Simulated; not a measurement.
# Be2Fe at 2 levels of theory: results, times and hardware

The system is a crystal of composition Be2Fe. A run at the r²SCAN level (3 atoms, 12×12×14 k mesh) took 7.2 min, on 1 thread of an Arm Neoverse V1. Every run below took under ten minutes.

Cell: 3 atoms, space group P6/mmm, edges of 3.549, 3.549 and 2.389 Å, angles of 90°, 90° and 120°, 8.68 Å³ per atom. Single points with forces, stress and populations, computed with an electronic-structure code. Settings: a 12×12×14 k mesh; spin-polarised. Each run used 1 thread of an Arm Neoverse V1.
- PBE (plane waves to 420 eV with PAW; also bands on a path, DOS and Bader charges): 87 s; no gap, pressure 0.0 GPa, largest force 0.000 eV/Å, net moment 1.14 μB
- r²SCAN (plane waves to 500 eV with PAW): 7.2 min; no gap, pressure 4.2 GPa, largest force 0.041 eV/Å, net moment 1.93 μB

No cost ratio is given, since the runs differ in settings.

The r²SCAN run was launched with `dft run input.yaml --threads 1 --pin off --max-ram 2560MiB --backend cpu --events-out ev --progress --plain --runs-dir out`.

Each time is the wall time of a single run on a shared host, where other jobs can slow it. The times of the program are those of a development build of December 2026. With spin, its times can include a search for a lower state. Some runs may not have reached the lowest state. Results belong to these settings; their convergence is not shown here.
